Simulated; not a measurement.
# What PBE and r²SCAN cost for Ba4Ti3SnO12

The system is a crystal of composition Ba4Ti3SnO12. A relaxation of cell and atoms at the r²SCAN level (20 atoms, 4×4×4 k mesh) took 5.2 min, on 4 threads of an Intel Xeon at 2.5 GHz (Skylake/Cascade Lake). Every run below took under ten minutes.

Starting cell: 20 atoms, space group Cmmm, edges of 5.716, 7.000 and 7.000 Å, angles of 109.5°, 90° and 90°, 13.20 Å³ per atom. Relaxations of cell and atoms, computed with an electronic-structure code. Settings: a 4×4×4 k mesh; no spin polarisation.

| Method | Basis | Relaxed volume (Å³/atom) | Gap (eV) | Wall time | Hardware |
| --- | --- | --- | --- | --- | --- |
| PBE | PAW, 420 eV | 13.36 | 2.24 | 87 s | 4 threads, Arm Neoverse V1 |
| PBEsol | PAW, 420 eV | 12.88 | 2.30 | 2.1 min | 4 threads, Intel Xeon Platinum 8259CL (Cascade Lake) |
| r²SCAN | PAW, 500 eV | 13.07 | 2.64 | 5.2 min | 4 threads, Intel Xeon at 2.5 GHz (Skylake/Cascade Lake) |

No ratio to PBE is drawn for r²SCAN, since the runs differ in hardware and settings.

The r²SCAN run was launched with `dft run input.yaml --threads 4 --pin off --max-ram 10240MiB --backend cpu --events-out ev --progress --plain --runs-dir out`.

Times are wall-clock times, each measured once on a host shared with other jobs, which makes it rough. The program was a development build of December 2026, and later builds may differ in speed. Gaps are read on the k mesh, which can miss the band edges. Results belong to these settings; their convergence is not shown here.
